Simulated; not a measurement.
# The cost of calculations on CH8OSiSn

CH8OSiSn (SMILES O[CH]([SiH3])[SnH3]) has 12 atoms, and is taken here as neutral and with spin multiplicity 1. A run at the CCSD(T)/def2-TZVPP level (266 basis functions) took 4.7 min, on 4 threads of an Arm Neoverse V1.

Neighbour distances include: Sn–C 2.18 Å, Si–C 1.88 Å, C–O 1.42 Å, Sn–H 1.71 Å. Single points, computed with an electronic-structure code. Settings: core potential. Hardware for each run: 4 threads of an Arm Neoverse V1.

| Method | Basis | Energy (hartree) | Correlation energy (hartree) | HOMO–LUMO gap (eV) | Dipole (D) | Wall time | Notes |
| --- | --- | --- | --- | --- | --- | --- | --- |
| PBE-D4 | def2-TZVPP (266 functions) | −621.64669 | – | 5.01 | 1.45 | 3.0 s | also forces |
| r²SCAN-D4 | def2-TZVPP (266 functions) | −621.93013 | – | 5.66 | 1.48 | 6.0 s | also forces |
| PBE0-D4 | def2-TZVPP (266 functions) | −621.69577 | – | 7.06 | – | 4.2 s |  |
| ωB97M-V | def2-TZVPP (266 functions) | −621.80706 | – | 10.65 | 1.52 | 14 s | also forces |
| ωB97X-V | def2-TZVPP (266 functions) | −621.84161 | – | 11.12 | – | 9.5 s |  |
| B2PLYP | def2-TZVPP (266 functions) | −621.51389 | – | – | – | 6.5 s | 11 frozen orbitals |
| MP2 | def2-QZVPP (506 functions) | −620.83053 | −1.13833 | – | – | 34 s | 11 frozen orbitals |
| CCSD(T) | def2-TZVPP (266 functions) | −620.63412 | −0.95842 | – | – | 4.7 min | 11 frozen orbitals |

With matching settings and hardware, r²SCAN-D4/def2-TZVPP took about 2.0 times as long as PBE-D4/def2-TZVPP, and ωB97M-V/def2-TZVPP about 4.5 times. No ratio to PBE-D4/def2-TZVPP is drawn for the other higher levels, since the runs differ in settings.

The CCSD(T)/def2-TZVPP run was launched with `dft run in.yaml --threads 4 --pin off --events-out ev --progress --plain --max-ram 10444MiB`.

Times are wall-clock times, each measured once on a host shared with other jobs, which makes it rough. The times of the program are those of a development build of December 2026. Unless noted, its times include a search for a lower state from other starts. The results hold for the settings shown, and need not be converged.
